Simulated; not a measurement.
# How long does CCSD(T) take for C4H4FNOS?

C4H4FNOS (SMILES COc1csc(F)n1) has 12 atoms, and is taken here as neutral and with spin multiplicity 1. A run at the CCSD(T)/def2-SVP level (136 basis functions) needed 67 s, on 2 threads of an Intel Xeon at 2.5 GHz (Skylake/Cascade Lake).

Neighbour distances include: C–S 1.74 Å, C–F 1.32 Å, C–O 1.34 to 1.42 Å, C–N 1.29 to 1.38 Å. Single points, run with an electronic-structure code. Each run used 2 threads of an Intel Xeon at 2.5 GHz (Skylake/Cascade Lake).

| Method | Basis | Energy (hartree) | Correlation energy (hartree) | Wall time | Notes |
| --- | --- | --- | --- | --- | --- |
| MP2 | def2-TZVPP (315 functions) | −781.69373 | −1.48531 | 35 s | 12 frozen orbitals |
| CCSD(T) | def2-SVP (136 functions) | −780.87657 | −1.26297 | 67 s | 12 frozen orbitals |

No ratio is drawn from the two times, since the runs differ in settings.

Another geometry was used too. Neighbour distances include: C–S 1.72 to 1.73 Å, C–F 1.32 Å, C–O 1.34 to 1.42 Å, C–N 1.28 to 1.36 Å. Single point, run with an electronic-structure code. Settings: def2-SVP (136 functions); no search from other starts. r²SCAN-D4 took 6.3 s on 2 threads of an Intel Xeon at 2.5 GHz (Skylake/Cascade Lake). Result: energy −782.18024 hartree, HOMO–LUMO gap 4.13 eV.

The CCSD(T)/def2-SVP run was launched with `dft run input.yaml --threads 2 --pin off --max-ram 5220MiB --events-out events.jsonl --progress --plain --runs-dir runs`.

Each time is the wall time of a single run on a host shared with other jobs, which makes it rough. The times of the program are those of a development build of December 2026. Unless noted, its times include a search for a lower state from other starts. The results hold for the settings shown, and need not be converged.
